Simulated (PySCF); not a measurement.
# DyH3S3 at 2 levels of theory: results, times and hardware

DyH3S3 has 7 atoms, and is taken here with a charge of −1 and with spin multiplicity 1. A run at the B3LYP level (100 basis functions) finished in 8.1 s in PySCF, on 2 threads of an Arm Neoverse N1, building on an earlier run. Every run below took under a minute.

Neighbour distances: Dy–S 2.82 Å, S–H 1.35 Å. Single points with forces, computed with PySCF 2.14.0. Settings: Dy lcecp-0-SVP with ECP56, S def2-SVP, H def2-SVP (100 functions); density fitting; 10 f electrons in the core, outside the multiplicity; started from an earlier run. Each run used 2 threads of an Arm Neoverse N1.

| Method | Energy (hartree) | HOMO–LUMO gap (eV) | Wall time |
| --- | --- | --- | --- |
| TPSS | −1227.23554 | 3.53 | 11 s |
| B3LYP | −1227.22375 | 4.42 | 8.1 s |

No ratio is drawn from the two times, because of a start from an earlier run.

The B3LYP run was launched with `OMP_NUM_THREADS=2 python run.py`.

Times are wall-clock times, each measured once on a shared host, where other jobs can slow it. Results belong to these settings; their convergence is not shown here.
